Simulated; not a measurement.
# Timings for CoZn3: PBE and r²SCAN

The system is a crystal of composition CoZn3. A relaxation of cell and atoms at the r²SCAN level (4 atoms, 18×18×18 k mesh) finished in 9.2 min, on 4 threads of an Intel Xeon Platinum 8259CL (Cascade Lake).

Starting cell: 4 atoms, space group I4/mmm, edges of 4.711 Å, angles of 135.2°, 135.2° and 65.2°, 12.77 Å³ per atom. Relaxations of cell and atoms, run with an electronic-structure code. Further output: populations. Settings: an 18×18×18 k mesh; spin-polarised.

| Method | Basis | Relaxed volume (Å³/atom) | Gap (eV) | Net moment (μB) | Wall time | Hardware |
| --- | --- | --- | --- | --- | --- | --- |
| PBE | PAW, 420 eV | 13.14 | none | 0.84 | 17 min | 1 thread, Arm Neoverse V1 |
| r²SCAN | PAW, 500 eV | 12.71 | none | 1.04 | 9.2 min | 4 threads, Intel Xeon Platinum 8259CL (Cascade Lake) |

No ratio is drawn from the two times, since the runs differ in hardware and settings.

The r²SCAN run was launched with `dft run input.yaml --threads 4 --pin off --max-ram 10240MiB --backend cpu --events-out ev --progress --plain --runs-dir out`.

Times are wall-clock times, each measured once on a host shared with other jobs, which makes it rough. The times of the program are those of a development build of December 2026. With spin, its times can include a search for a lower state. Some runs may not have reached the lowest state. The results hold for the settings shown, and need not be converged.
